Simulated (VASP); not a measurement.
# Be: results and run times by method

The system is a periodic cell of composition Be. A run at the r²SCAN level (4 atoms, 5×8×5 shifted k mesh) finished in 50 s in VASP, with 1 MPI rank on an Intel Xeon 6975P-C (Granite Rapids). Every run below took under a minute.

Cell: 4 atoms, space group P1, edges of 3.848, 2.228 and 4.182 Å, angles of 73.4°, 62.7° and 89.9°, 7.54 Å³ per atom. Single points with forces and stress, run with VASP 6.6.1. Settings: plane waves to 520 eV with PAW (Be); a 5×8×5 shifted k mesh; no spin polarisation. Hardware for each run: 1 MPI rank on an Intel Xeon 6975P-C (Granite Rapids).

| Method | Gap (eV) | Pressure (GPa) | Largest force (eV/Å) | Wall time | Notes |
| --- | --- | --- | --- | --- | --- |
| RPBE | none | 11.8 | 1.524 | 12 s |  |
| r²SCAN | none | 8.6 | 1.575 | 50 s | also fields on a grid |

No cost ratio is given, since the runs differ in settings. The forces show that the atoms are well away from equilibrium. The time of r²SCAN includes a first step with PBE, which took 9.1 s.

Each step of the r²SCAN run was launched with `mpirun -np 1 vasp_std > vasp.out`.

Each time is the wall time of a single run on a shared host, where other jobs can slow it. Results belong to these settings; their convergence is not shown here.
